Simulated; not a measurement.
# What PBE and HSE06 cost for BeGa63O95

The system is a supercell of composition BeGa63O95. A run at the HSE06 level (159 atoms, 1×1×1 k mesh) needed 64 s, on one NVIDIA H100 GPU and 4 threads of an AMD EPYC 7R13 (Zen 3). Every run below took under five minutes.

Cell: 159 atoms, edges of 12.456, 12.333 and 11.754 Å, angles of 90°, 103.7° and 90°, 11.03 Å³ per atom. Single points with forces, computed with an electronic-structure code. Settings: spin-polarised; total moment held. Each run used one NVIDIA H100 GPU and 4 threads of an AMD EPYC 7R13 (Zen 3).

| Method | Basis | k mesh | Gap (eV) | Largest force (eV/Å) | Net moment (μB) | Wall time |
| --- | --- | --- | --- | --- | --- | --- |
| PBE | PAW (an earlier set), 420 eV | 1×1×1 shifted | 0.02 | 0.049 | 1.00 | 6.8 s |
| r²SCAN | PAW (an earlier set), 500 eV | 1×1×1 | 0.03 | 0.327 | 1.00 | 6.7 s |
| HSE06 | PAW (an earlier set), 420 eV | 1×1×1 | 0.17 | 0.387 | 1.00 | 64 s |

No ratio to PBE is drawn for r²SCAN or HSE06, since the runs differ in settings. At one k point in this cell, the results of HSE06 may be off.

Each time is the wall time of a single run on a shared host, where other jobs can slow it. Other jobs may have used the GPU too. The times of the program are those of a development build of December 2026. With spin, its times can include a search for a lower state. Gaps lie between the cell's highest filled and lowest empty level on the k mesh. The results hold for the settings shown, and need not be converged.
